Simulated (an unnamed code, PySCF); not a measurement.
# How long does CCSD(T) take for C3H3ClF2O?

C3H3ClF2O (SMILES CC(F)(F)C(=O)Cl) has 10 atoms, and is taken here as neutral and with spin multiplicity 1. A run at the CCSD(T)/def2-SVP level (117 basis functions) finished in 22 s in the unnamed code, on 2 threads of an Intel Xeon at 2.7 GHz.

Neighbour distances include: C–Cl 1.78 Å, C–F 1.36 Å, C–O 1.19 Å, C–C 1.51 to 1.55 Å. Single points, computed with the unnamed code. Hardware for each run: 2 threads of an Intel Xeon at 2.7 GHz.
- MP2 (def2-TZVPP, 270 functions; 11 frozen orbitals): 12 s; energy −850.16694 hartree, correlation energy −1.40061 hartree
- CCSD(T) (def2-SVP, 117 functions; 11 frozen orbitals): 22 s; energy −849.28854 hartree, correlation energy −1.15361 hartree

No cost ratio is given, since the runs differ in settings.

Another geometry was used too. Neighbour distances include: C–Cl 1.74 Å, C–F 1.36 Å, C–O 1.18 Å, C–C 1.52 to 1.54 Å. NMR calculation with field gradients and fields on a grid, run with PySCF 2.14.0 (with in-house routines). Settings: pcSseg-1 (141 functions); density fitting; PBE0. Result: mean C shielding 77.5 ppm, mean H shielding 29.85 ppm, HOMO–LUMO gap 7.21 eV.

Another geometry was used too. Neighbour distances include: C–Cl 1.73 Å, C–F 1.36 Å, C–O 1.19 Å, C–C 1.51 to 1.55 Å. Single point, run with the unnamed code. Settings: def2-SVP (117 functions); no search from other starts. r²SCAN-D4 took 2.1 s on 2 threads of an Intel Xeon at 2.7 GHz. Result: energy −850.58356 hartree.

The CCSD(T)/def2-SVP run was launched with `dft run input.yaml --threads 2 --pin off --max-ram 4350MiB --events-out events.jsonl --progress --plain --runs-dir runs`.

Each time is the wall time of a single run on a shared host, where other jobs can slow it. The times of the unnamed code are those of a development build of December 2026. Unless noted, its times include a search for a lower state from other starts. Results belong to these settings; their convergence is not shown here.
